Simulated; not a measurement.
# How long does r²SCAN take for C3H8LiSn?

C3H8LiSn has 13 atoms, and is taken here with a charge of +1 and with spin multiplicity 1. A run at the r²SCAN-D4/def2-SVP level (117 basis functions) took 5.4 s, on 2 threads of an Arm Neoverse N1. Every run below took under ten seconds.

Neighbour distances: Sn–C 2.26 Å, C–C 1.52 to 1.54 Å, C–H 1.09 to 1.11 Å, Li–H 1.55 Å. No bond of normal length joins C3H7Sn and LiH, which come within 2.31 Å. Single points, run with an electronic-structure code. Each run used 2 threads of an Arm Neoverse N1.

| Method | Basis | Energy (hartree) | Wall time | Notes |
| --- | --- | --- | --- | --- |
| r²SCAN-D4 | def2-SVP (117 functions) | −340.61449 | 5.4 s | no search from other starts; core potential |
| HF | STO-3G (55 functions) | −6087.34303 | 0.95 s |  |

No ratio is drawn from the two times, since the runs differ in settings.

The r²SCAN-D4/def2-SVP run was launched with `dft run input.yaml --threads 2 --pin off --max-ram 4350MiB --events-out events.jsonl --progress --plain --runs-dir runs`.

Times are wall-clock times, each measured once on a shared host, where other jobs can slow it. The program was a development build of December 2026, and later builds may differ in speed. Unless noted, its times include a search for a lower state from other starts. The results hold for the settings shown, and need not be converged.
